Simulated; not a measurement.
# TiMoSi6 at 2 levels of theory: results, times and hardware

The system is a crystal of composition TiMoSi6. A run at the r²SCAN level (8 atoms, 10×10×4 k mesh) took 28 s, on 1 thread of an Intel Xeon at 2.7 GHz. Every run below took under a minute.

Cell: 8 atoms, space group P4/mmm, edges of 3.328, 3.328 and 10.219 Å, angles of 90°, 14.15 Å³ per atom. Single points with forces and stress, computed with an electronic-structure code. Settings: no spin polarisation. Each run used 1 thread of an Intel Xeon at 2.7 GHz.
- PBE (plane waves to 420 eV with PAW; 6×6×2 mesh): 5.1 s; no gap, pressure 0.0 GPa, largest force 0.042 eV/Å
- r²SCAN (plane waves to 500 eV with PAW; 10×10×4 mesh): 28 s; no gap, pressure −2.9 GPa, largest force 0.032 eV/Å

No ratio is drawn from the two times, since the runs differ in settings.

The r²SCAN run was launched with `dft run input.yaml --threads 1 --pin off --max-ram 2560MiB --backend cpu --events-out ev --progress --plain --runs-dir out`.

Each time is the wall time of a single run on a host shared with other jobs, which makes it rough. The program was a development build of December 2026, and later builds may differ in speed. Results belong to these settings; their convergence is not shown here.
